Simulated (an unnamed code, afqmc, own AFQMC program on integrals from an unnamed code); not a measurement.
# What PBE and CCSD(T) cost for AlH2

AlH2 has 3 atoms, and is taken here with a charge of −1 and with spin multiplicity 1. A run at the CCSD(T)/def2-QZVPPD level (142 basis functions) needed 5.5 s in the unnamed code, on 1 thread of an Intel Xeon 6975P-C (Granite Rapids).

Neighbour distances: Al–H 1.70 Å. The geometry need not be a minimum. Single points, run with the unnamed code.

| Method | Basis | Energy (hartree) | Correlation energy (hartree) | Wall time | Hardware | Notes |
| --- | --- | --- | --- | --- | --- | --- |
| PBE | 6-31++G** (35 functions) | −243.43486 | – | 1.6 s | 1 thread, Arm Neoverse V1 | unrestricted |
| B97M-V | 6-31++G** (35 functions) | −243.53189 | – | 2.6 s | 1 thread, Arm Neoverse V1 | unrestricted |
| r²SCAN | 6-31++G** (35 functions) | −243.54546 | – | 5.5 s | 1 thread, Arm Neoverse V1 | unrestricted |
| HF | 6-31++G** (35 functions) | −243.01536 | – | 0.24 s | 1 thread, Arm Neoverse V1 | unrestricted |
| B3LYP | 6-31++G** (35 functions) | −243.60829 | – | 0.87 s | 1 thread, Arm Neoverse V1 | unrestricted |
| PBE0 | 6-31++G** (35 functions) | −243.45968 | – | 0.84 s | 1 thread, Arm Neoverse V1 | unrestricted |
| ωB97M-V | 6-31++G** (35 functions) | −243.55260 | – | 3.0 s | 1 thread, Arm Neoverse V1 | unrestricted |
| B2PLYP | 6-31++G** (35 functions) | −243.44744 | – | 1.4 s | 1 thread, Arm Neoverse V1 | 5 frozen orbitals; unrestricted |
| MP2 | 6-31++G** (35 functions) | −243.09063 | −0.07528 | 0.21 s | 1 thread, Arm Neoverse V1 | no frozen orbitals; unrestricted |
| RPA@PBE | 6-31++G** (35 functions) | −243.17073 | −0.16707 | 3.1 s | 1 thread, Arm Neoverse V1 | 5 frozen orbitals; unrestricted |
| MRCISD+Q(2,2) | 6-31++G** (35 functions) | −243.10939 | – | 0.84 s | 1 thread, Arm Neoverse V1 | frozen core |
| CCSD(T) | 6-31++G** (35 functions) | −243.10796 | −0.09454 | 0.39 s | 1 thread, Arm Neoverse V1 | 5 frozen orbitals; also forces |
| CCSD(T) | def2-QZVPPD (142 functions) | −243.17027 | −0.13054 | 5.5 s | 1 thread, Intel Xeon 6975P-C (Granite Rapids) | 5 frozen orbitals |
| CCSDT | def2-mTZVP (28 functions) | −243.49142 | −0.07515 | 2.0 s | 1 thread, Intel Xeon at 2.5 GHz | 5 frozen orbitals; scalar-relativistic |
| CCSDT(Q) | 6-31++G** (35 functions) | −243.10856 | −0.09514 | 0.93 s | 1 thread, Arm Neoverse V1 | 5 frozen orbitals |
| CCSDTQ | 6-31++G** (35 functions) | −243.10858 | −0.09516 | 13 s | 1 thread, Arm Neoverse V1 | 5 frozen orbitals |
| full CI | 6-31++G** (35 functions) | −243.10858 | – | 16 s | 1 thread, Arm Neoverse V1 | 5 frozen orbitals |
| full CI | aug-cc-pVDZ (45 functions) | −243.14337 | – | 8.0 s | 1 × NVIDIA H100 + 2 threads, AMD EPYC 7R13 (Zen 3) | 5 frozen orbitals |

No ratio to PBE/6-31++G** is drawn for the higher levels, because of different hardware or settings or searches for a lower state. Some correlated runs don't start from the lowest Hartree–Fock determinant. The highest filled level lies above zero in at least one run, where the extra charge is then held only by the finite basis. ⟨S²⟩ of the unrestricted determinant reaches 0.35, against 0.00 for a pure spin state. CCSDTQ/6-31++G** lies 0.62 millihartree below CCSD(T)/6-31++G**.

The geometry is the same as above. Single point, computed with afqmc (an in-house AFQMC program). Settings: 6-31++G** (34 functions); unrestricted; 6 correlated electrons; integrals made beforehand. AFQMC/CISD (phaseless, with the CISD trial state; statistical error 0.15 millihartree) result: energy −243.10855 hartree.

The CCSD(T)/def2-QZVPPD run was launched with `dft run in.yaml --threads 1 --pin off --events-out ev --progress --plain --max-ram 1843MiB`.

Each time is the wall time of a single run on a host shared with other jobs, which makes it rough. Other jobs may have used the GPU too. The unnamed code was a development build of December 2026, and later builds may differ in speed. Unless noted, its times include a search for a lower state from other starts. Results belong to these settings; their convergence is not shown here.
